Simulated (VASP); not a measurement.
# The cost of calculations on LaPd3B

The system is a crystal of composition LaPd3B. A relaxation of cell and atoms at the r²SCAN level (5 atoms, 8×8×8 k mesh) needed 24 min in VASP, with 1 MPI rank on an Intel Xeon.

Starting cell: 5 atoms, space group Pm-3m, edges of 4.229 Å, angles of 90°, 15.13 Å³ per atom. Relaxations of cell and atoms, computed with VASP 6.6.1. Settings: no spin polarisation.

| Method | Basis | k mesh | Relaxed volume (Å³/atom) | Gap (eV) | Wall time | Hardware |
| --- | --- | --- | --- | --- | --- | --- |
| LDA | PAW (B, La, Pd), 500 eV | 5×5×5 | 16.07 | none | 52 s | 1 MPI rank, AMD EPYC (Zen 4) |
| PBEsol | PAW (B, La, Pd), 500 eV | 10×10×10 | 16.44 | none | 4.3 min | 1 MPI rank, AMD EPYC (Zen 5) |
| r²SCAN | PAW (B, La, Pd), 550 eV | 8×8×8 | 16.94 | none | 24 min | 1 MPI rank, Intel Xeon |

No ratio to LDA is drawn for r²SCAN, since the runs differ in hardware and settings. The time of r²SCAN includes a first relaxation with PBE, which took 4.7 min.

Each step of the r²SCAN run was launched with `mpirun -np 1 vasp_std > vasp.out`.

Each time is the wall time of a single run on a host shared with other jobs, which makes it rough. Results belong to these settings; their convergence is not shown here.
